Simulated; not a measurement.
# Timings for C2H5FOSi: PBE, CCSD(T) and more

C2H5FOSi (SMILES C=C(F)O[SiH3]) has 10 atoms, and is taken here as neutral and with spin multiplicity 1. A run at the CCSD(T)/def2-TZVPP level (236 basis functions) finished in 1.7 min, on 4 threads of an Arm Neoverse V2. Every run below took under five minutes.

Neighbour distances include: Si–O 1.67 Å, C–F 1.34 Å, C–O 1.32 Å, C–C 1.32 Å. Single points, run with an electronic-structure code. Each run used 4 threads of an Arm Neoverse V2.

| Method | Basis | Energy (hartree) | Correlation energy (hartree) | HOMO–LUMO gap (eV) | Dipole (D) | Wall time | Notes |
| --- | --- | --- | --- | --- | --- | --- | --- |
| PBE-D4 | def2-TZVPP (236 functions) | −543.47558 | – | 4.90 | 0.84 | 1.8 s | also forces |
| r²SCAN-D4 | def2-TZVPP (236 functions) | −543.75149 | – | 5.57 | 0.86 | 3.7 s | also forces |
| B3LYP-D4 | def2-TZVPP (236 functions) | −543.94003 | – | 6.57 | 0.82 | 3.2 s | also forces |
| PBE0-D4 | def2-TZVPP (236 functions) | −543.51081 | – | 7.00 | – | 2.1 s |  |
| ωB97X-V | def2-TZVPP (236 functions) | −543.77341 | – | 11.38 | – | 5.5 s |  |
| B2PLYP | def2-TZVPP (236 functions) | −543.60907 | – | – | – | 3.8 s | 9 frozen orbitals |
| MP2 | def2-QZVPP (448 functions) | −543.02817 | −0.99523 | – | – | 15 s | 9 frozen orbitals |
| CCSD(T) | def2-TZVPP (236 functions) | −543.00437 | −0.99214 | – | – | 1.7 min | 9 frozen orbitals |

With matching settings and hardware, r²SCAN-D4/def2-TZVPP took about 2.0 times as long as PBE-D4/def2-TZVPP, and B3LYP-D4/def2-TZVPP about 1.8 times. No ratio to PBE-D4/def2-TZVPP is drawn for the other higher levels, since the runs differ in settings.

The CCSD(T)/def2-TZVPP run was launched with `dft run in.yaml --threads 4 --pin off --events-out ev --progress --plain --max-ram 10444MiB`.

Each time is the wall time of a single run on a shared host, where other jobs can slow it. The program was a development build of December 2026, and later builds may differ in speed. Unless noted, its times include a search for a lower state from other starts. Results belong to these settings; their convergence is not shown here.
